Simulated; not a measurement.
# C2H8ClInSe: results and run times by method

C2H8ClInSe (SMILES [CH3][In-]([CH3])([Cl])[SeH2+]) has 13 atoms, and is taken here as neutral and with spin multiplicity 3, which need not be its ground state. A run at the CAM-B3LYP/def2-SVPD level (204 basis functions) needed 93 s, on 4 threads of an Arm Neoverse V1. Every run below took under five minutes.

Neighbour distances include: In–Se 3.01 Å, In–Cl 2.41 Å, In–C 2.14 Å, Se–H 1.47 Å. Single points, computed with an electronic-structure code. Settings: core potential. Each run used 4 threads of an Arm Neoverse V1.

| Method | Basis | Energy (hartree) | Dipole (D) | Wall time | Notes |
| --- | --- | --- | --- | --- | --- |
| RPBE | def2-mTZVP (156 functions) | −3132.68097 | – | 8.0 s | restricted open-shell; no search from other starts |
| CAM-B3LYP | def2-SVPD (204 functions) | −3155.54763 | 3.24 | 93 s | unrestricted; scalar-relativistic; also forces |

No ratio is drawn from the two times, since the runs differ in settings.

The CAM-B3LYP/def2-SVPD run was launched with `dft run in.yaml --threads 4 --pin off --events-out ev --progress --plain --max-ram 11315MiB`.

Times are wall-clock times, each measured once on a host shared with other jobs, which makes it rough. The program was a development build of December 2026, and later builds may differ in speed. Unless noted, its times include a search for a lower state from other starts. The results hold for the settings shown, and need not be converged.
